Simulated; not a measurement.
How long does HSE06 take for Ge7Si17O48?

The system is a periodic cell of composition Ge7Si17O48. A run at the HSE06 level (72 atoms, 1×1×1 k mesh) finished in 4.4 min, on 7 threads of an Arm Neoverse V2. Every run below took under five minutes.

Starting cell: 72 atoms, space group P1, edges of 9.926, 9.926 and 11.039 Å, angles of 90°, 90° and 120°, 13.08 Å³ per atom. Relaxation of the atoms and part of the cell, run with an electronic-structure code. Further output: populations. Settings: plane waves to 420 eV with PAW; a 1×1×1 shifted k mesh; no spin polarisation. PBEsol took 1.9 min on 7 threads of an Arm Neoverse V2. Result: relaxed volume 13.02 Å³/atom, gap 5.13 eV.

Another cell: 72 atoms, edges of 9.891, 9.962 and 10.987 Å, angles of 90°, 90° and 120°, 13.02 Å³ per atom. Single point with forces, populations and analysis of states, run with an electronic-structure code. Settings: plane waves to 420 eV with PAW; a 1×1×1 k mesh; no spin polarisation. HSE06 took 4.4 min on 7 threads of an Arm Neoverse V2. Result: gap 6.56 eV, largest force 0.427 eV/Å.

The HSE06 run was launched with:
    dft run in.yaml --threads 7 --pin off --max-ram 13300MiB --runs-dir r --events-out ev --progress --plain

Times are wall-clock times, each measured once on a shared host, where other jobs can slow it. The times of the program are those of a development build of December 2026. Gaps are read on the k mesh, which can miss the band edges. The 1×1×1 mesh is coarse, and a denser one would cost more. The results hold for the settings shown, and need not be converged.
